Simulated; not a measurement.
# How long does CCSDT(Q) take for TaH?

TaH has 2 atoms, and is taken here as neutral and with spin multiplicity 3, which need not be its ground state. A run at the CCSDT(Q)/def2-TZVPP level (70 basis functions) took 3.0 min, on 1 thread of an Arm Neoverse V1.

Neighbour distances: Ta–H 1.75 Å. Single points, computed with an electronic-structure code. Settings: core potential.

| Method | Basis | Energy (hartree) | Correlation energy (hartree) | Dipole (D) | Wall time | Hardware | Notes |
| --- | --- | --- | --- | --- | --- | --- | --- |
| PBE | def2-TZVPP (70 functions) | −57.45396 | – | – | 30 s | 1 thread, Arm Neoverse V1 | unrestricted |
| revPBE | def2-TZVPP (70 functions) | −57.49764 | – | – | 34 s | 1 thread, Arm Neoverse V1 | unrestricted |
| r²SCAN | def2-TZVPP (70 functions) | −57.45929 | – | 1.66 | 81 s | 1 thread, Arm Neoverse V1 | unrestricted; also forces |
| HF | def2-TZVPP (70 functions) | −56.84752 | – | – | 4.8 s | 1 thread, Arm Neoverse V1 | unrestricted |
| B3LYP | def2-TZVPP (70 functions) | −57.45842 | – | – | 21 s | 1 thread, Arm Neoverse V1 | unrestricted |
| CAM-B3LYP | def2-TZVPP (70 functions) | −57.38114 | – | – | 19 s | 1 thread, Arm Neoverse V1 | unrestricted |
| ωB97M-V | def2-TZVPP (70 functions) | −57.33982 | – | 1.47 | 53 s | 1 thread, Arm Neoverse V1 | unrestricted; also forces |
| B2PLYP | def2-TZVPP (70 functions) | −57.24530 | – | – | 38 s | 1 thread, Arm Neoverse V1 | 4 frozen orbitals; unrestricted |
| B2PLYP | def2-QZVPP (111 functions) | −57.24881 | – | – | 24 s | 1 × NVIDIA H100 + 2 threads, AMD EPYC 7R13 (Zen 3) | 4 frozen orbitals; unrestricted |
| MP2 | def2-mTZVP (39 functions) | −57.00400 | −0.17901 | – | 6.5 s | 1 thread, Arm Neoverse V1 | no frozen orbitals; unrestricted; also forces |
| RPA@PBE | def2-TZVPP (70 functions) | −57.05201 | −0.22415 | – | 45 s | 1 thread, Arm Neoverse V1 | 4 frozen orbitals; unrestricted |
| CCSD(T) | def2-TZVPP (70 functions) | −56.96421 | −0.12791 | – | 68 s | 1 thread, Arm Neoverse V1 | 4 frozen orbitals; restricted open-shell; also forces |
| CCSDT(Q) | def2-TZVPP (70 functions) | −56.96702 | −0.13072 | – | 3.0 min | 1 thread, Arm Neoverse V1 | 4 frozen orbitals; restricted open-shell |

No ratio to PBE/def2-TZVPP is drawn for the higher levels, because of different hardware or settings or searches for a lower state. ⟨S²⟩ of the unrestricted determinant reaches 2.64, against 2.00 for a pure spin state. CCSDT(Q)/def2-TZVPP lies 2.81 millihartree below CCSD(T)/def2-TZVPP.

The CCSDT(Q)/def2-TZVPP run was launched with `dft run in.yaml --threads 1 --pin off --events-out ev --progress --plain --max-ram 2393MiB`.

Each time is the wall time of a single run on a shared host, where other jobs can slow it. Other jobs may have used the GPU too. The times of the program are those of a development build of December 2026. Unless noted, its times include a search for a lower state from other starts. Results belong to these settings; their convergence is not shown here.
